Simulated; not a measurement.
# Ag3Cu5O4 at 2 levels of theory: results, times and hardware

The system is a periodic cell of composition Ag3Cu5O4. A run at the HSE06 level (48 atoms, 1×1×1 shifted k mesh) finished in 59 s, on one NVIDIA H100 GPU and 2 threads of an AMD EPYC 7R13 (Zen 3).

Cell: 48 atoms, space group P1, edges of 8.817 Å, angles of 90°, 14.28 Å³ per atom. Single point with forces, populations and analysis of states, computed with an electronic-structure code. Settings: plane waves to 420 eV with PAW; a 1×1×1 shifted k mesh; no spin polarisation; symmetry off. HSE06 took 59 s on one NVIDIA H100 GPU and 2 threads of an AMD EPYC 7R13 (Zen 3). Result: gap 2.27 eV, largest force 0.181 eV/Å.

At one k point in this cell, the results of HSE06 may be off.

Starting cell: 48 atoms, space group P1, edges of 8.813 Å, angles of 90°, 14.26 Å³ per atom. Relaxation of the atoms and part of the cell, run with an electronic-structure code. Further output: populations. Settings: plane waves to 420 eV with PAW; a 1×1×1 shifted k mesh; no spin polarisation; symmetry off. PBEsol took 30 s on one NVIDIA H100 GPU and 2 threads of an AMD EPYC 7R13 (Zen 3). Result: relaxed volume 14.28 Å³/atom, gap 0.85 eV.

The HSE06 run was launched with `dft run in.yaml --threads 2 --pin off --max-ram 30400MiB --runs-dir r --events-out ev --progress --plain --backend cuda --devices 0, --max-vram 18GiB`.

Each time is the wall time of a single run on a host shared with other jobs, which makes it rough. Other jobs may have used the GPU too. The times of the program are those of a development build of December 2026. Gaps are read on the k mesh, which can miss the band edges. The 1×1×1 mesh is coarse, and a denser one would cost more. The results hold for the settings shown, and need not be converged.
